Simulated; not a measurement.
# The cost of calculations on Ba4Ti3O10

The system is a crystal of composition Ba4Ti3O10. A relaxation of the atoms at the r²SCAN level (17 atoms, 6×6×6 k mesh) needed 8.2 min, on 4 threads of an Intel Xeon at 2.5 GHz (Skylake/Cascade Lake).

Starting cell: 17 atoms, space group Fmm2, edges of 14.973, 4.096 and 14.970 Å, angles of 82.2°, 15.7° and 82.1°, 14.50 Å³ per atom. Relaxations of the atoms, computed with an electronic-structure code. Settings: no spin polarisation.
- PBEsol (plane waves to 420 eV with PAW; 8×8×8 mesh): 8.1 min on 4 threads of a virtual AMD Turin (Zen 5); gap 2.52 eV
- r²SCAN (plane waves to 500 eV with PAW; 6×6×6 mesh): 8.2 min on 4 threads of an Intel Xeon at 2.5 GHz (Skylake/Cascade Lake); gap 2.90 eV

No ratio is drawn from the two times, since the runs differ in hardware and settings.

The r²SCAN run was launched with `dft run input.yaml --threads 4 --pin off --max-ram 10240MiB --backend cpu --events-out ev --progress --plain --runs-dir out`.

Each time is the wall time of a single run on a host shared with other jobs, which makes it rough. The program was a development build of December 2026, and later builds may differ in speed. Gaps are read on the k mesh, which can miss the band edges. The results hold for the settings shown, and need not be converged.
